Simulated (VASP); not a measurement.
# What LDA and r²SCAN cost for NaTiO3

The system is a crystal of composition NaTiO3. A relaxation of cell and atoms at the r²SCAN level (5 atoms, 5×5×5 k mesh) finished in 5.9 min in VASP, with 1 MPI rank on a virtual AMD Turin. Every run below took under ten minutes.

Starting cell: 5 atoms, space group Pm-3m, edges of 3.902 Å, angles of 90°, 11.89 Å³ per atom. Relaxations of cell and atoms, computed with VASP 6.6.1. Further output: populations. Settings: plane waves to 600 eV with PAW (Na_pv, O, Ti_sv); spin-polarised.

| Method | k mesh | Relaxed volume (Å³/atom) | Gap (eV) | Wall time | Hardware |
| --- | --- | --- | --- | --- | --- |
| LDA | 6×6×6 | 11.09 | none | 93 s | 1 MPI rank, Intel Xeon |
| PBEsol | 12×12×12 | 11.41 | none | 5.0 min | 1 MPI rank, Intel Xeon |
| r²SCAN | 5×5×5 | 11.46 | none | 5.9 min | 1 MPI rank, virtual AMD Turin |

No ratio to LDA is drawn for r²SCAN, since the runs differ in hardware and settings. The time of r²SCAN includes a first step with PBE, which took 22 s. A busy host probably lengthened the run of r²SCAN.

Each step of the r²SCAN run was launched with `mpirun -np 1 vasp_std > vasp.out`.

Times are wall-clock times, each measured once on a shared host, where other jobs can slow it. The results hold for the settings shown, and need not be converged.
